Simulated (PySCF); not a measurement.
# The cost of calculations on PrB2H8

PrB2H8 has 11 atoms, and is taken here with a charge of +1 and with spin multiplicity 1. A run at the r²SCAN level (101 basis functions) needed 8.7 s in PySCF, on 2 threads of an Arm Neoverse V1, building on an earlier run. Every run below took under ten seconds.

Neighbour distances: Pr–B 2.46 Å, Pr–H 2.22 to 2.32 Å, B–H 1.20 to 1.27 Å. Single points with forces, computed with PySCF 2.14.0. Settings: Pr lcecp-1-SVP with ECP48, B def2-SVP, H def2-SVP (101 functions); density fitting; 2 f electrons in the core, outside the multiplicity; started from an earlier run. Hardware for each run: 2 threads of an Arm Neoverse V1.

| Method | Energy (hartree) | HOMO–LUMO gap (eV) | Wall time |
| --- | --- | --- | --- |
| r²SCAN | −87.08477 | 4.73 | 8.7 s |
| HF | −86.19995 | 12.24 | 2.5 s |

No cost ratio is given, because of a start from an earlier run.

The r²SCAN run was launched with `OMP_NUM_THREADS=2 python run.py`.

Each time is the wall time of a single run on a host shared with other jobs, which makes it rough. Results belong to these settings; their convergence is not shown here.
